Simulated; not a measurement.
AlHO2Cl at 6 levels of theory: results, times and hardware

AlHO2Cl has 5 atoms, and is taken here with a charge of −1 and with spin multiplicity 1. A run at the CCSD(T)/def2-TZVPPD level (196 basis functions) took 28 s, on 2 threads of an Arm Neoverse V2. Every run below took under a minute.

Neighbour distances: Al–Cl 2.18 Å, Al–O 1.74 Å, O–O 1.55 Å, Al–H 1.60 Å. Single points, run with an electronic-structure code. Settings: def2-TZVPPD (196 functions). Each run used 2 threads of an Arm Neoverse V2.

Method     Energy (hartree)  Correlation energy (hartree)  HOMO–LUMO gap (eV)  Wall time  Notes
PBE-D4     −853.40385        –                             –                   2.4 s
r²SCAN-D4  −853.74920        –                             –                   5.0 s
B3LYP-D4   −853.92066        –                             –                   4.1 s
PBE0-D4    −853.44762        –                             4.95                3.9 s
ωB97M-V    −853.79873        –                             –                   11 s
CCSD(T)    −852.70280        −0.81934                      –                   28 s       12 frozen orbitals

On like hardware and at like settings, r²SCAN-D4 took about 2.1 times as long as PBE-D4, ωB97M-V about 4.7 times and CCSD(T) about 12 times.

The CCSD(T) run was launched with:
    dft run in.yaml --threads 2 --pin off --events-out ev --progress --plain --max-ram 4352MiB

Each time is the wall time of a single run on a host shared with other jobs, which makes it rough. The program was a development build of December 2026, and later builds may differ in speed. Unless noted, its times include a search for a lower state from other starts. Results belong to these settings; their convergence is not shown here.
